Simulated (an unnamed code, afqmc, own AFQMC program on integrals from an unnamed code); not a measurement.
# What PBE and CCSD(T) cost for C3H9FNTi

C3H9FNTi has 15 atoms, and is taken here as neutral and with spin multiplicity 2. A run at the CCSD(T)/def2-TZVPP level (345 basis functions) took 2.1 min in the unnamed code, on one NVIDIA H100 GPU and 2 threads of an AMD EPYC 7R13 (Zen 3).

Neighbour distances include: Ti–F 1.77 Å, Ti–N 1.88 Å, Ti–C 2.10 to 2.93 Å, C–N 1.44 Å. Single points, run with the unnamed code. Settings: unrestricted. Each one ran with one NVIDIA H100 GPU and 2 threads of an AMD EPYC 7R13 (Zen 3).

| Method | Basis | Energy (hartree) | Correlation energy (hartree) | Wall time | Notes |
| --- | --- | --- | --- | --- | --- |
| PBE | def2-TZVP (254 functions) | −1123.43069 | – | 6.0 s |  |
| r²SCAN | def2-TZVP (254 functions) | −1123.80491 | – | 7.0 s |  |
| B3LYP | def2-TZVP (254 functions) | −1124.00598 | – | 5.5 s |  |
| PBE0 | def2-TZVP (254 functions) | −1123.46341 | – | 3.8 s |  |
| ωB97M-V | def2-TZVP (254 functions) | −1123.78888 | – | 10 s |  |
| B2PLYP | def2-TZVP (254 functions) | −1123.50114 | – | 8.0 s | 14 frozen orbitals |
| MP2 | def2-QZVPP (648 functions) | −1122.55568 | −1.18732 | 16 s | 14 frozen orbitals |
| CCSD(T) | def2-TZVPP (345 functions) | −1122.54557 | −1.20583 | 2.1 min | 14 frozen orbitals |

No ratio to PBE/def2-TZVP is drawn for the higher levels, because of different settings or searches for a lower state.

The geometry is the same as above. Single point, computed with afqmc (an in-house AFQMC program). Settings: def2-SVP (146 functions); unrestricted; 37 correlated electrons; integrals made beforehand. AFQMC/CISD (phaseless, with the CISD trial state; statistical error 0.84 millihartree) result: energy −1121.88128 hartree.

The CCSD(T)/def2-TZVPP run was launched with `dft run in.yaml --threads 2 --pin off --events-out ev --progress --plain --max-ram 49920MiB --backend cuda --devices 0, --max-vram 37GiB`.

Times are wall-clock times, each measured once on a shared host, where other jobs can slow it. Other jobs may have used the GPU too. The unnamed code was a development build of December 2026, and later builds may differ in speed. Unless noted, its times include a search for a lower state from other starts. The results hold for the settings shown, and need not be converged.
